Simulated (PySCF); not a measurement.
# TlH: results and run times by method

TlH has 2 atoms, and is taken here with a charge of +2 and with spin multiplicity 1. A run at the TPSSh level (31 basis functions) took 0.50 s in PySCF, on 2 threads of an Arm Neoverse V2, building on an earlier run. Every run below took under ten seconds.

Neighbour distances: Tl–H 1.78 Å. Single points with forces, computed with PySCF 2.14.0. Settings: Tl def2-SVP with ECP60, H def2-SVP (31 functions); density fitting; started from an earlier run. Each one ran with 2 threads of an Arm Neoverse V2.

| Method | Energy (hartree) | HOMO–LUMO gap (eV) | Wall time |
| --- | --- | --- | --- |
| BP86 | −172.31393 | 5.18 | 0.40 s |
| HF | −171.21291 | 12.57 | 0.20 s |
| TPSSh | −172.12361 | 6.03 | 0.50 s |
| ωB97X | −172.20614 | 11.55 | 0.50 s |

No ratio to BP86 is drawn for TPSSh or ωB97X, because of a start from an earlier run.

The TPSSh run was launched with `OMP_NUM_THREADS=2 python run.py`.

Each time is the wall time of a single run on a shared host, where other jobs can slow it. Results belong to these settings; their convergence is not shown here.
